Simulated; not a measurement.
# Timings for GaSiPHF: r²SCAN, CCSD(T) and more

GaSiPHF (SMILES F[SiH]=[P][Ga]) has 5 atoms, and is taken here as neutral and with spin multiplicity 1. A run at the CCSD(T)/def2-TZVP level (159 basis functions) needed 46 s, on 2 threads of an Intel Xeon Platinum 8259CL (Cascade Lake).

Neighbour distances: Ga–P 2.47 Å, Si–P 2.05 Å, Si–F 1.61 Å, Si–H 1.49 Å. Single points, run with an electronic-structure code. Hardware for each run: 2 threads of an Intel Xeon Platinum 8259CL (Cascade Lake).

| Method | Basis | Energy (hartree) | Correlation energy (hartree) | HOMO–LUMO gap (eV) | Dipole (D) | Wall time | Notes |
| --- | --- | --- | --- | --- | --- | --- | --- |
| PBE0 | def2-TZVPD (189 functions) | −2655.66483 | – | 3.93 | 2.32 | 8.7 s | also forces |
| CCSD(T) | def2-TZVP (159 functions) | −2653.80957 | −0.75365 | – | – | 46 s | 20 frozen orbitals |

No cost ratio is given, since the runs differ in settings.

Another geometry was used too. Neighbour distances: Ga–P 2.48 Å, Si–P 2.08 Å, Si–F 1.62 Å, Si–H 1.47 Å. Single point, run with an electronic-structure code. Settings: def2-SVP (87 functions); no search from other starts. r²SCAN-D4 took 1.5 s on 2 threads of an Intel Xeon Platinum 8259CL (Cascade Lake). Result: energy −2655.55966 hartree, HOMO–LUMO gap 2.74 eV.

The CCSD(T)/def2-TZVP run was launched with `dft run input.yaml --threads 2 --pin off --max-ram 4350MiB --events-out events.jsonl --progress --plain --runs-dir runs`.

Each time is the wall time of a single run on a host shared with other jobs, which makes it rough. The program was a development build of December 2026, and later builds may differ in speed. Unless noted, its times include a search for a lower state from other starts. Results belong to these settings; their convergence is not shown here.
